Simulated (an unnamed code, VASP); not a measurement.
# IrS: results and run times by method

The system is a periodic cell of composition IrS. A run at the r²SCAN+U level (2 atoms, 6×6×6 k mesh) took 5.7 min in VASP, with 1 MPI rank on an Intel Xeon Platinum 8481C (Sapphire Rapids).

Cell: 2 atoms, edges of 3.423 Å, angles of 80.8°, 19.35 Å³ per atom. Single points with forces and stress, run with VASP 6.6.1. Settings: a 6×6×6 k mesh; no spin polarisation. Hardware for each run: 1 MPI rank on an Intel Xeon Platinum 8481C (Sapphire Rapids).

| Method | Basis | Gap (eV) | Pressure (GPa) | Largest force (eV/Å) | Wall time | Notes |
| --- | --- | --- | --- | --- | --- | --- |
| PBE | PAW (Ir, S), 500 eV | none | −26.7 | 0.311 | 64 s |  |
| r²SCAN+U | PAW (Ir, S), 550 eV | none | −25.2 | 0.455 | 5.7 min | U = 3.5 eV on Ir |

No ratio is drawn from the two times, since the runs differ in settings. The time of r²SCAN+U includes a first step with PBE, which took 1.7 min.

Starting cell: 2 atoms, edges of 3.513 Å, angles of 60.7°, 15.56 Å³ per atom. Relaxation of cell and atoms, run with the unnamed code. Settings: plane waves to 500 eV with PAW; a 12×12×12 k mesh; no spin polarisation; r²SCAN. Result: relaxed volume 14.90 Å³/atom, no gap.

Each step of the r²SCAN+U run was launched with `mpirun -np 1 vasp_std > vasp.out`.

Each time is the wall time of a single run on a host shared with other jobs, which makes it rough. The results hold for the settings shown, and need not be converged.
